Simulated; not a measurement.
Timings for C2H8BSi: HF and r²SCAN

C2H8BSi has 12 atoms, and is taken here as neutral and with spin multiplicity 2. A run at the r²SCAN-D4/def2-SVP level (100 basis functions) finished in 3.6 s, on 2 threads of an Arm Neoverse V2.

Neighbour distances include: Si–C 1.91 Å, B–Si 2.14 Å, C–C 1.55 Å, B–C 1.61 Å. Single points, run with an electronic-structure code. Settings: unrestricted. Each one ran with 2 threads of an Arm Neoverse V2.

Method     Basis                     Energy (hartree)  Wall time  Notes
r²SCAN-D4  def2-SVP (100 functions)  −395.01255        3.6 s      no search from other starts
HF         STO-3G (32 functions)     −389.37003        0.16 s

No ratio is drawn from the two times, since the runs differ in settings.

The r²SCAN-D4/def2-SVP run was launched with:
    dft run input.yaml --threads 2 --pin off --max-ram 4350MiB --events-out events.jsonl --progress --plain --runs-dir runs

Each time is the wall time of a single run on a host shared with other jobs, which makes it rough. The times of the program are those of a development build of December 2026. Unless noted, its times include a search for a lower state from other starts. Results belong to these settings; their convergence is not shown here.
